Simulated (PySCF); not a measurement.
# What BLYP and PBE0 cost for C4N4Th

C4N4Th has 9 atoms, and is taken here as neutral and with spin multiplicity 1. A run at the PBE0 level (199 basis functions) needed 12 s in PySCF, on 4 threads of an Arm Neoverse V2, building on an earlier run. Every run below took under a minute.

Neighbour distances: Th–N 2.28 Å, Th–C 3.49 Å, C–N 1.20 Å. Single points with forces, run with PySCF 2.14.0. Settings: Th Stuttgart RSC 1997 with ECP60, N def2-SVP, C def2-SVP (199 functions); density fitting; started from an earlier run. Each run used 4 threads of an Arm Neoverse V2.

| Method | Energy (hartree) | HOMO–LUMO gap (eV) | Wall time |
| --- | --- | --- | --- |
| BLYP | −778.69271 | 3.34 | 10 s |
| revPBE | −778.78445 | 3.42 | 10 s |
| r²SCAN | −778.69628 | 4.10 | 16 s |
| PBE0 | −778.35014 | 6.27 | 12 s |

No ratio to BLYP is drawn for r²SCAN or PBE0, because of a start from an earlier run.

The PBE0 run was launched with `OMP_NUM_THREADS=4 python run.py`.

Each time is the wall time of a single run on a shared host, where other jobs can slow it. Results belong to these settings; their convergence is not shown here.
